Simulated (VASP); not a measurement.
# La2Ti2O6 at 2 levels of theory: results, times and hardware

The system is a slab of composition La2Ti2O6. A run at the r²SCAN level (10 atoms, 5×5×1 shifted k mesh) finished in 22 min in VASP, with 1 MPI rank on an Intel Xeon 6975P-C (Granite Rapids).

Cell: 10 atoms, edges of 3.801, 5.412 and 16.011 Å, angles of 90°, 90° and 89.2°. Single point with forces, stress, populations and fields on a grid, computed with VASP 6.6.1. Settings: plane waves to 520 eV with PAW (La, O, Ti_sv); a 5×4×1 shifted k mesh; spin-polarised. PBE+U (U = 5.54 eV on Ti) took 49 min with 1 MPI rank on an AMD EPYC (Zen 3). Result: no gap, largest force 12.860 eV/Å, net moment 2.00 μB.

The forces show that the atoms are well away from equilibrium.

Another structure of this composition: 10 atoms, edges of 3.879, 4.005 and 19.260 Å, angles of 90°, 90° and 89.9°. Single point with forces, stress and populations, computed with VASP 6.6.1. Settings: plane waves to 520 eV with PAW (La, O, Ti_sv); a 5×5×1 shifted k mesh; no spin polarisation. r²SCAN took 22 min with 1 MPI rank on an Intel Xeon 6975P-C (Granite Rapids). Result: no gap, largest force 3.832 eV/Å.

The forces show that the atoms are well away from equilibrium. The time of r²SCAN includes a first step with PBE, which took 3.6 min.

Each step of the r²SCAN run was launched with `mpirun -np 1 vasp_std > vasp.out`.

Each time is the wall time of a single run on a shared host, where other jobs can slow it. The results hold for the settings shown, and need not be converged.
